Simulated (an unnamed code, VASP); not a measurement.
# Timings for TiSe2: PBE, HSE06 and more

The system is a crystal of composition TiSe2. A run at the HSE06 level (3 atoms, 6×6×6 k mesh) finished in 2.4 min in the unnamed code, on 2 threads of an Arm Neoverse V2.

Cell: 3 atoms, space group Fm-3m, edges of 4.479 Å, angles of 60°, 21.18 Å³ per atom. Single points with forces and stress, computed with the unnamed code. Settings: a 6×6×6 k mesh; no spin polarisation.

| Method | Basis | Gap (eV) | Pressure (GPa) | Wall time | Hardware | Notes |
| --- | --- | --- | --- | --- | --- | --- |
| PBE | PAW, 420 eV | none | 0.9 | 1.5 s | 4 threads, Arm Neoverse N1 | also fields on a grid |
| r²SCAN | PAW, 500 eV | none | 0.0 | 3.3 s | 2 threads, Arm Neoverse V1 |  |
| HSE06 | PAW, 420 eV | none | −1.4 | 2.4 min | 2 threads, Arm Neoverse V2 | also bands on a path and fields on a grid |
| PBE0 | PAW, 420 eV | none | −1.6 | 53 s | 2 threads, Arm Neoverse V2 | also fields on a grid |

No ratio to PBE is drawn for r²SCAN, HSE06 or PBE0, since the runs differ in hardware or settings.

The starting cell is the same as above. Relaxation of cell and atoms, run with VASP 6.6.1. Settings: plane waves to 500 eV with PAW (Se, Ti_sv); a 4×4×4 k mesh; no spin polarisation. HSE06 result: relaxed volume 20.56 Å³/atom, no gap.

HSE06 includes a first relaxation with PBE.

Starting cell: 3 atoms, space group Fm-3m, edges of 4.494 Å, angles of 60°, 21.39 Å³ per atom. Relaxations of cell and atoms, run with the unnamed code. Settings: a 6×6×6 k mesh; no spin polarisation. Hardware for each run: 2 threads of an Arm Neoverse V2.

| Method | Basis | Relaxed volume (Å³/atom) | Gap (eV) | Wall time |
| --- | --- | --- | --- | --- |
| PBEsol | PAW, 420 eV | 20.40 | none | 4.2 s |
| r²SCAN | PAW, 500 eV | 21.18 | none | 9.5 s |

The HSE06 (unnamed code) run was launched with `dft run input.yaml --threads 2 --pin off --max-ram 2211MiB --backend cpu --events-out ev --progress --plain --runs-dir out`.

Times are wall-clock times, each measured once on a shared host, where other jobs can slow it. The times of the unnamed code are those of a development build of December 2026. Results belong to these settings; their convergence is not shown here.
